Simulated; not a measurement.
# How long does r²SCAN take for AgGeTeF2?

The system is a crystal of composition AgGeTeF2. A run at the r²SCAN level (10 atoms, 6×6×6 k mesh) finished in 1.8 min, on 1 thread of an Intel Xeon Platinum 8259CL (Cascade Lake).

Starting cell: 10 atoms, space group Cmcm, edges of 8.878, 8.878 and 5.273 Å, angles of 90°, 90° and 143.8°, 24.56 Å³ per atom. Relaxation of cell and atoms, computed with an electronic-structure code. Settings: plane waves to 420 eV with PAW; a 6×6×6 k mesh; no spin polarisation. PBE took 79 s on 4 threads of an Intel Xeon Platinum 8259CL (Cascade Lake). Result: relaxed volume 24.71 Å³/atom, no gap.

Another cell: 10 atoms, space group Cmcm, edges of 8.930, 8.930 and 5.272 Å, angles of 90°, 90° and 144°, 24.71 Å³ per atom. Single point with forces and stress, run with an electronic-structure code. Settings: plane waves to 500 eV with PAW; a 6×6×6 k mesh; no spin polarisation. r²SCAN took 1.8 min on 1 thread of an Intel Xeon Platinum 8259CL (Cascade Lake). Result: no gap, pressure −2.0 GPa, largest force 0.464 eV/Å.

The r²SCAN run was launched with `dft run input.yaml --threads 1 --pin off --max-ram 2560MiB --backend cpu --events-out ev --progress --plain --runs-dir out`.

Each time is the wall time of a single run on a host shared with other jobs, which makes it rough. The times of the program are those of a development build of December 2026. Results belong to these settings; their convergence is not shown here.
